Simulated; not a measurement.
# AlSiH4SF at 2 levels of theory: results, times and hardware

AlSiH4SF (SMILES [F][AlH2-][S+]=[SiH2]) has 8 atoms, and is taken here as neutral and with spin multiplicity 1. A run at the r²SCAN-D4/def2-SVP level (88 basis functions) needed 5.7 s, on 1 thread of an AMD EPYC (Zen 3). Every run below took under ten seconds.

Neighbour distances include: Si–S 2.02 Å, Al–S 2.49 Å, Al–F 1.68 Å, Si–H 1.46 Å. Single points, run with an electronic-structure code. Each run used 1 thread of an AMD EPYC (Zen 3).
- r²SCAN-D4 (def2-SVP, 88 functions; no search from other starts): 5.7 s; energy −1031.93861 hartree
- HF (STO-3G, 36 functions): 0.63 s; energy −1018.15458 hartree

No cost ratio is given, since the runs differ in settings.

The r²SCAN-D4/def2-SVP run was launched with `dft run input.yaml --threads 1 --pin off --max-ram 2610MiB --events-out events.jsonl --progress --plain --runs-dir runs`.

Times are wall-clock times, each measured once on a shared host, where other jobs can slow it. The times of the program are those of a development build of December 2026. Unless noted, its times include a search for a lower state from other starts. The results hold for the settings shown, and need not be converged.
